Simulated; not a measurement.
# CoBrCl5: results and run times by method

CoBrCl5 has 7 atoms, and is taken here with a charge of −3 and with spin multiplicity 5, which need not be its ground state. A run at the PBE0-D4/def2-TZVPD level (335 basis functions) finished in 33 s, on 4 threads of an Intel Xeon 6975P-C (Granite Rapids), building on an earlier run. Every run below took under five minutes.

Neighbour distances: Co–Cl 2.30 to 2.44 Å. No bond of normal length joins CoCl5 and Br, which come within 24.02 Å. Single points, run with an electronic-structure code. Settings: def2-TZVPD (335 functions); unrestricted; no search from other starts; started from an earlier run. Each one ran with 4 threads of an Intel Xeon 6975P-C (Granite Rapids).

| Method | Energy (hartree) | Wall time |
| --- | --- | --- |
| PBE-D4 | −6256.76096 | 16 s |
| r²SCAN-D4 | −6258.14088 | 33 s |
| HF | −6251.61639 | 27 s |
| PBE0-D4 | −6257.01340 | 33 s |
| r²SCANh-D4 | −6258.10696 | 2.1 min |

No ratio to PBE-D4 is drawn for r²SCAN-D4, PBE0-D4 or r²SCANh-D4, because of a start from an earlier run. The highest filled level lies above zero in at least one run, where the extra charge is then held only by the finite basis.

The PBE0-D4 run was launched with `dft run in.yaml --threads 4 --pin off --events-out ev --progress --plain --max-ram 8704MiB`.

Each time is the wall time of a single run on a shared host, where other jobs can slow it. The program was a development build of December 2026, and later builds may differ in speed. Results belong to these settings; their convergence is not shown here.
